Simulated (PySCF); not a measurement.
# The cost of calculations on C5H3NO2S

C5H3NO2S (SMILES N#CC1=CC=CS1(=O)=O) has 12 atoms, and is taken here as neutral and with spin multiplicity 1. An NMR calculation at the PBE0/pcSseg-1 level (175 basis functions) took 25 s in PySCF, on 1 thread of an Arm Neoverse V2.

Neighbour distances include: S–O 1.43 Å, C–S 1.81 to 1.83 Å, C–N 1.15 Å, C–C 1.33 to 1.45 Å. NMR calculations, computed with PySCF 2.14.0 (with in-house routines). Settings: pcSseg-1 (175 functions); density fitting. Each run used 1 thread of an Arm Neoverse V2.

| Method | Mean C shielding (ppm) | Mean H shielding (ppm) | HOMO–LUMO gap (eV) | Wall time | Notes |
| --- | --- | --- | --- | --- | --- |
| B97-D | 55.4 | 25.21 | 2.91 | 29 s |  |
| PBE0 | 53.9 | 24.84 | 4.76 | 25 s | also field gradients, a triplet excitation and fields on a grid |
| mPW1PW91 | 53.0 | 24.89 | 4.77 | 20 s | also field gradients and a triplet excitation |

No ratio to B97-D is drawn for PBE0 or mPW1PW91, since the runs differ in settings.

Each time is the wall time of a single run on a shared host, where other jobs can slow it. The results hold for the settings shown, and need not be converged.
